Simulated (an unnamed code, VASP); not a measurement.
# PBEsol and HSE06 for Cs8Sn7GeI23

The system is a supercell of composition Cs8Sn7GeI23 with a charge of +1 per cell. A run at the HSE06 level (39 atoms, 1×1×1 shifted k mesh) finished in 42 s in the unnamed code, on one NVIDIA GB300 GPU and 8 threads of an Arm Neoverse V2.

Cell: 39 atoms, edges of 12.314 Å, angles of 90°, 47.88 Å³ per atom. Single point with forces, populations and analysis of states, run with the unnamed code. Settings: plane waves to 420 eV with PAW; a 1×1×1 shifted k mesh; no spin polarisation; symmetry off. HSE06 took 42 s on one NVIDIA GB300 GPU and 8 threads of an Arm Neoverse V2. Result: gap 2.46 eV, largest force 0.079 eV/Å.

The cell is the same as above. Single point with forces, stress and fields on a grid, run with VASP 6.6.1. Settings: plane waves to 410 eV with PAW (Cs_sv, Ge_d, I, Sn_d); a 1×1×1 shifted k mesh; no spin polarisation; symmetry off. PBEsol result: largest force 0.015 eV/Å.

The HSE06 run was launched with `dft run in.yaml --threads 8 --pin off --max-ram 118750MiB --runs-dir r --events-out ev --progress --plain --backend cuda --devices 0,`.

Each time is the wall time of a single run on a host shared with other jobs, which makes it rough. Other jobs may have used the GPU too. The unnamed code was a development build of December 2026, and later builds may differ in speed. Gaps lie between the cell's highest filled and lowest empty level on the k mesh. The results hold for the settings shown, and need not be converged.
